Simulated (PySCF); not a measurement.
# How long does PBE0 take for C5H7O2?

C5H7O2 (SMILES CC1([O-])CCC1=O) has 14 atoms, and is taken here with a charge of −1 and with spin multiplicity 1. An NMR calculation at the PBE0/pcSseg-1 level (154 basis functions) finished in 15 s in PySCF, on 1 thread of an Arm Neoverse V2. Every run below took under a minute.

Neighbour distances: C–O 1.21 to 1.30 Å, C–C 1.53 to 1.62 Å, C–H 1.10 to 1.11 Å. NMR calculation, run with PySCF 2.14.0 (with in-house routines). Settings: pcSseg-1 (154 functions); density fitting. PBE0 took 15 s on 1 thread of an Arm Neoverse V2. Result: mean C shielding 94.1 ppm, mean H shielding 30.23 ppm, HOMO–LUMO gap 4.24 eV.

The geometry is the same as above. Single point, run with PySCF 2.14.0 (with in-house routines). Settings: ma-def2-TZVP (287 functions); density fitting. ωB97X-D3(BJ) took 28 s on 1 thread of an Arm Neoverse V2. Result: energy −345.43663 hartree, HOMO–LUMO gap 6.66 eV.

Times are wall-clock times, each measured once on a host shared with other jobs, which makes it rough. Results belong to these settings; their convergence is not shown here.
